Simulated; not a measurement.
# C5H8N2S at 2 levels of theory: results, times and hardware

C5H8N2S (SMILES CSCn1cccn1) has 16 atoms, and is taken here as neutral and with spin multiplicity 1. A run at the r²SCAN-D4/def2-SVP level (156 basis functions) took 2.7 s, on 4 threads of an Arm Neoverse V1. Every run below took under ten seconds.

Neighbour distances include: C–S 1.81 to 1.84 Å, N–N 1.33 Å, C–N 1.32 to 1.42 Å, C–C 1.37 to 1.40 Å. Single points, computed with an electronic-structure code. Each run used 4 threads of an Arm Neoverse V1.
- r²SCAN-D4 (def2-SVP, 156 functions; no search from other starts): 2.7 s; energy −702.46340 hartree
- HF (STO-3G, 52 functions): 0.28 s; energy −692.30878 hartree

No cost ratio is given, since the runs differ in settings.

The r²SCAN-D4/def2-SVP run was launched with `dft run input.yaml --threads 4 --pin off --max-ram 7830MiB --events-out events.jsonl --progress --plain --runs-dir runs`.

Times are wall-clock times, each measured once on a shared host, where other jobs can slow it. The times of the program are those of a development build of December 2026. Unless noted, its times include a search for a lower state from other starts. The results hold for the settings shown, and need not be converged.
